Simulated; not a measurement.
# SrHg3: results and run times by method

The system is a crystal of composition SrHg3. A relaxation of cell and atoms at the r²SCAN level (4 atoms, 6×6×4 k mesh) took 81 s, on 1 thread of a virtual AMD Turin (Zen 5). Every run below took under five minutes.

Starting cell: 4 atoms, space group P6/mmm, edges of 4.967, 4.967 and 5.242 Å, angles of 90°, 90° and 120°, 28.00 Å³ per atom. Relaxations of cell and atoms, run with an electronic-structure code. Settings: a 6×6×4 k mesh; no spin polarisation.

| Method | Basis | Relaxed volume (Å³/atom) | Gap (eV) | Wall time | Hardware |
| --- | --- | --- | --- | --- | --- |
| PBE | PAW, 420 eV | 47.44 | none | 92 s | 1 thread, Intel Xeon Platinum 8259CL (Cascade Lake) |
| r²SCAN | PAW, 500 eV | 43.64 | none | 81 s | 1 thread, virtual AMD Turin (Zen 5) |

No ratio is drawn from the two times, since the runs differ in hardware and settings.

The r²SCAN run was launched with `dft run input.yaml --threads 1 --pin off --max-ram 3072MiB --backend cpu --events-out ev --progress --plain --runs-dir out`.

Each time is the wall time of a single run on a host shared with other jobs, which makes it rough. The times of the program are those of a development build of December 2026. Results belong to these settings; their convergence is not shown here.
